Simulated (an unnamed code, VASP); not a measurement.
# How long does r²SCAN take for Cs2ZrI6?

The system is a crystal of composition Cs2ZrI6. A relaxation of cell and atoms at the r²SCAN+rVV10 level (9 atoms, 6×6×6 k mesh) needed 6.8 min in the unnamed code, on 4 threads of an Arm Neoverse V2.

Starting cell: 9 atoms, space group P-62m, edges of 9.447, 9.447 and 4.556 Å, angles of 90°, 90° and 120°, 39.12 Å³ per atom. Relaxation of cell and atoms, run with the unnamed code. Further output: fields on a grid. Settings: plane waves to 500 eV with PAW; a 6×6×6 k mesh; no spin polarisation. r²SCAN+rVV10 took 6.8 min on 4 threads of an Arm Neoverse V2. Result: relaxed volume 39.61 Å³/atom, gap 0.77 eV.

The cell is the same as at the start above. Single point with forces and stress, run with VASP 6.6.1. Settings: plane waves to 500 eV with PAW (Cs_sv, I, Zr_sv); a 6×6×4 k mesh; no spin polarisation; PBEsol. Result: gap 1.04 eV, pressure 0.0 GPa, largest force 0.007 eV/Å.

The r²SCAN+rVV10 run was launched with `dft run input.yaml --threads 4 --pin off --max-ram 4608MiB --backend cpu --events-out ev --progress --plain --runs-dir out`.

Each time is the wall time of a single run on a shared host, where other jobs can slow it. The times of the unnamed code are those of a development build of December 2026. Gaps are read on the k mesh, which can miss the band edges. The results hold for the settings shown, and need not be converged.
